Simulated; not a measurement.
# What BLYP and CCSD(T) cost for C8H16

C8H16 (SMILES CC1CCCC(C)C1) has 24 atoms, and is taken here as neutral and with spin multiplicity 1. A run at the CCSD(T)/def2-TZVPP level (472 basis functions) took 26 s, on one NVIDIA H100 GPU and 4 threads of an AMD EPYC 7R13 (Zen 3). Every run below took under a minute.

Neighbour distances: C–C 1.52 to 1.53 Å, C–H 1.09 to 1.10 Å. Single points, run with an electronic-structure code. Each one ran with one NVIDIA H100 GPU and 4 threads of an AMD EPYC 7R13 (Zen 3).

| Method | Basis | Energy (hartree) | Correlation energy (hartree) | HOMO–LUMO gap (eV) | Dipole (D) | Wall time | Notes |
| --- | --- | --- | --- | --- | --- | --- | --- |
| BLYP-D4 | def2-TZVPP (472 functions) | −314.46020 | – | 7.04 | – | 9.5 s |  |
| revPBE-D4 | def2-TZVPP (472 functions) | −314.57981 | – | 7.15 | – | 9.0 s |  |
| B97M-V | def2-TZVPP (472 functions) | −314.63527 | – | 7.61 | – | 11 s |  |
| r²SCAN-D4 | def2-TZVPP (472 functions) | −314.42469 | – | 8.04 | 0.12 | 10 s | also forces |
| HSE06-D4 | def2-TZVPP (472 functions) | −314.22633 | – | 8.42 | – | 6.5 s |  |
| PBE0-D4 | def2-TZVPP (472 functions) | −314.24816 | – | 9.19 | – | 9.0 s |  |
| ωB97X-V | def2-TZVPP (472 functions) | −314.54135 | – | 13.40 | – | 3.5 s |  |
| PBE-QIDH | def2-TZVPP (472 functions) | −314.19479 | – | – | – | 3.4 s | 8 frozen orbitals |
| MP2 | def2-QZVPP (936 functions) | −313.88311 | −1.48191 | – | – | 7.0 s | 8 frozen orbitals |
| RPA@PBE | def2-TZVPP (472 functions) | −314.64765 | −2.33440 | – | – | 4.1 s | 8 frozen orbitals |
| CCSD(T) | def2-TZVPP (472 functions) | −313.92309 | −1.53621 | – | – | 26 s | 8 frozen orbitals |

No ratio to BLYP-D4/def2-TZVPP is drawn for the higher levels, because of different settings or a GPU on a shared host.

The CCSD(T)/def2-TZVPP run was launched with `dft run in.yaml --threads 4 --pin off --events-out ev --progress --plain --max-ram 46080MiB --backend cuda --devices 0, --max-vram 37GiB`.

Times are wall-clock times, each measured once on a host shared with other jobs, which makes it rough. Other jobs may have used the GPU too. The program was a development build of December 2026, and later builds may differ in speed. Unless noted, its times include a search for a lower state from other starts. The results hold for the settings shown, and need not be converged.
